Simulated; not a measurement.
# MnO3F at 9 levels of theory: results, times and hardware

MnO3F has 5 atoms, and is taken here as neutral and with spin multiplicity 1. A run at the RPA@PBE/def2-TZVP level (169 basis functions) needed 3.8 s, on 4 threads of an Arm Neoverse V1, building on an earlier run. Every run below took under a minute.

Neighbour distances: Mn–F 1.70 Å, Mn–O 1.55 Å. Single points, computed with an electronic-structure code. Settings: no search from other starts. Hardware for each run: 4 threads of an Arm Neoverse V1.

| Method | Basis | Energy (hartree) | Correlation energy (hartree) | HOMO–LUMO gap (eV) | Wall time | Notes |
| --- | --- | --- | --- | --- | --- | --- |
| LDA | def2-TZVP (169 functions) | −1472.17270 | – | 2.35 | 0.90 s | started from an earlier run |
| PBE-D4 | def2-TZVP (169 functions) | −1476.17454 | – | 2.39 | 1.5 s | started from an earlier run |
| r²SCAN-D4 | def2-TZVP (169 functions) | −1476.51212 | – | 2.60 | 3.5 s | started from an earlier run |
| HF | STO-3G (38 functions) | −1456.93981 | – | 13.42 | 0.40 s |  |
| BHLYP-D4 | def2-TZVP (169 functions) | −1476.24808 | – | 7.17 | 2.7 s | started from an earlier run |
| CAM-B3LYP-D4 | def2-TZVP (169 functions) | −1476.53869 | – | 7.22 | 2.9 s | started from an earlier run |
| PBE0-D4 | def2-TZVP (169 functions) | −1476.02649 | – | 4.68 | 2.2 s | started from an earlier run |
| MP2 | def2-TZVP (169 functions) | −1475.56202 | −2.13765 | – | 13 s | 9 frozen orbitals; started from an earlier run |
| RPA@PBE | def2-TZVP (169 functions) | −1475.84779 | −2.54045 | – | 3.8 s | 9 frozen orbitals; started from an earlier run |

No ratio to PBE-D4/def2-TZVP is drawn for the higher levels, because of a start from an earlier run.

The RPA@PBE/def2-TZVP run was launched with `dft run in.yaml --threads 4 --pin off --events-out ev --progress --plain --max-ram 3916MiB`.

Each time is the wall time of a single run on a shared host, where other jobs can slow it. The program was a development build of December 2026, and later builds may differ in speed. Results belong to these settings; their convergence is not shown here.
